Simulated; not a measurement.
MgGa at 10 levels of theory: results, times and hardware

MgGa has 2 atoms, and is taken here as neutral and with spin multiplicity 2. A run at the CCSD(T)/def2-QZVPP level (152 basis functions) needed 3.5 min, on 1 thread of an Arm Neoverse V2. Every run below took under five minutes.

No bond of normal length joins Ga and Mg, which come within 3.41 Å. Single points, computed with an electronic-structure code. Settings: def2-QZVPP (152 functions). Hardware for each run: 1 thread of an Arm Neoverse V2.

Method   Energy (hartree)  Correlation energy (hartree)  Wall time  Notes
BLYP     −2125.03140       –                             32 s       unrestricted
PBE      −2124.52735       –                             18 s       unrestricted
B97M-V   −2124.51412       –                             1.7 min    unrestricted
r²SCAN   −2124.88883       –                             56 s       unrestricted
HF       −2122.87904       –                             26 s       unrestricted
B3LYP    −2125.01461       –                             32 s       unrestricted
PBE0     −2124.57624       –                             34 s       unrestricted
ωB97M-V  −2124.82188       –                             55 s       unrestricted
B2PLYP   −2124.40763       –                             28 s       19 frozen orbitals; unrestricted
CCSD(T)  −2122.96922       −0.09425                      3.5 min    19 frozen orbitals; restricted open-shell

No ratio to PBE is drawn for the higher levels, because of different settings or searches for a lower state. ⟨S²⟩ of the unrestricted determinant reaches 0.94, against 0.75 for a pure spin state.

The CCSD(T) run was launched with:
    dft run in.yaml --threads 1 --pin off --events-out ev --progress --plain --max-ram 2393MiB

Each time is the wall time of a single run on a host shared with other jobs, which makes it rough. The times of the program are those of a development build of December 2026. Unless noted, its times include a search for a lower state from other starts. Results belong to these settings; their convergence is not shown here.
